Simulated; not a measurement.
# C4H6FLi at 2 levels of theory: results, times and hardware

C4H6FLi has 12 atoms, and is taken here as neutral and with spin multiplicity 1. A run at the r²SCAN-D4/def2-SVP level (109 basis functions) finished in 2.0 s, on 2 threads of an Arm Neoverse V2. Every run below took under ten seconds.

Neighbour distances: C–C 1.33 to 1.45 Å, Li–F 1.53 Å, Li–C 2.29 to 2.47 Å, C–H 1.08 Å. Single points, computed with an electronic-structure code. Hardware for each run: 2 threads of an Arm Neoverse V2.
- r²SCAN-D4 (def2-SVP, 109 functions; no search from other starts): 2.0 s; energy −263.06575 hartree
- HF (STO-3G, 36 functions): 0.26 s; energy −258.43141 hartree

No ratio is drawn from the two times, since the runs differ in settings.

The r²SCAN-D4/def2-SVP run was launched with `dft run input.yaml --threads 2 --pin off --max-ram 4350MiB --events-out events.jsonl --progress --plain --runs-dir runs`.

Times are wall-clock times, each measured once on a shared host, where other jobs can slow it. The times of the program are those of a development build of December 2026. Unless noted, its times include a search for a lower state from other starts. The results hold for the settings shown, and need not be converged.
